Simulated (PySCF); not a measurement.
# What BP86 and PBE0 cost for C13H13Nd

C13H13Nd has 27 atoms, and is taken here as neutral and with spin multiplicity 1. A run at the PBE0 level (280 basis functions) took 38 s in PySCF, on 8 threads of an Arm Neoverse V2, building on an earlier run. Every run below took under a minute.

Neighbour distances: Nd–C 2.65 to 2.77 Å, C–C 1.43 Å, C–H 1.10 Å. Single points with forces, computed with PySCF 2.14.0. Settings: Nd lcecp-1-SVP with ECP49, C def2-SVP, H def2-SVP (280 functions); density fitting; 3 f electrons in the core, outside the multiplicity; started from an earlier run. Each run used 8 threads of an Arm Neoverse V2.
- BP86: 21 s; energy −536.89793 hartree, HOMO–LUMO gap 3.25 eV, dipole 1.02 D
- M06-L: 40 s; energy −536.77387 hartree, HOMO–LUMO gap 3.52 eV, dipole 1.19 D
- PBE0: 38 s; energy −536.24238 hartree, HOMO–LUMO gap 4.89 eV, dipole 1.21 D
- ωB97X: 48 s; energy −536.69651 hartree, HOMO–LUMO gap 8.57 eV, dipole 1.32 D

No ratio to BP86 is drawn for M06-L, PBE0 or ωB97X, because of a start from an earlier run.

The PBE0 run was launched with `OMP_NUM_THREADS=8 python run.py`.

Times are wall-clock times, each measured once on a shared host, where other jobs can slow it. The results hold for the settings shown, and need not be converged.
